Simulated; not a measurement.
# How long does r²SCAN take for BSiOF?

BSiOF (SMILES O=[Si]=BF) has 4 atoms, and is taken here as neutral and with spin multiplicity 1. A run at the r²SCAN-D4/def2-SVP level (60 basis functions) finished in 2.2 s, on 1 thread of an Intel Xeon at 2.5 GHz (Skylake/Cascade Lake). Every run below took under ten seconds.

Neighbour distances: Si–O 1.51 Å, B–Si 1.88 Å, B–F 1.32 Å. Single points, computed with an electronic-structure code. Hardware for each run: 1 thread of an Intel Xeon at 2.5 GHz (Skylake/Cascade Lake).
- r²SCAN-D4 (def2-SVP, 60 functions; no search from other starts): 2.2 s; energy −488.97250 hartree
- HF (STO-3G, 24 functions): 0.44 s; energy −481.70286 hartree

No ratio is drawn from the two times, since the runs differ in settings.

The r²SCAN-D4/def2-SVP run was launched with `dft run input.yaml --threads 1 --pin off --max-ram 2610MiB --events-out events.jsonl --progress --plain --runs-dir runs`.

Times are wall-clock times, each measured once on a host shared with other jobs, which makes it rough. The times of the program are those of a development build of December 2026. Unless noted, its times include a search for a lower state from other starts. Results belong to these settings; their convergence is not shown here.
